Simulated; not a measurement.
# C24H15F5O3S2: results and run times by method

C24H15F5O3S2 has 49 atoms, and is taken here with a charge of +1 and with spin multiplicity 2. A run at the B2PLYP/def2-SVP level (559 basis functions) took 20 s, on one NVIDIA H100 GPU and 2 threads of an AMD EPYC 7R13 (Zen 3), building on an earlier run.

Neighbour distances include: S–O 1.48 to 1.52 Å, C–S 1.80 to 1.84 Å, C–F 1.33 to 1.34 Å, C–C 1.40 to 1.41 Å. No bond of normal length joins C6F5O3S and C18H15S, which come within 2.02 Å. Single points, computed with an electronic-structure code. Settings: def2-SVP (559 functions); unrestricted; no search from other starts; density fitting. Hardware for each run: one NVIDIA H100 GPU and 2 threads of an AMD EPYC 7R13 (Zen 3).

| Method | Energy (hartree) | Wall time | Notes |
| --- | --- | --- | --- |
| PBE-D4 | −2440.86437 | 11 s | started from an earlier run |
| PBE0-D4 | −2440.92775 | 25 s |  |
| B2PLYP | −2441.06972 | 20 s | 42 frozen orbitals; started from an earlier run |

No ratio to PBE-D4 is drawn for PBE0-D4 or B2PLYP, because of different settings or a start from an earlier run.

The B2PLYP run was launched with `dft run in.yaml --threads 2 --pin off --events-out ev --progress --plain --max-ram 32768MiB --backend cuda --devices 0, --max-vram 18GiB`.

Times are wall-clock times, each measured once on a shared host, where other jobs can slow it. Other jobs may have used the GPU too. The program was a development build of December 2026, and later builds may differ in speed. Results belong to these settings; their convergence is not shown here.
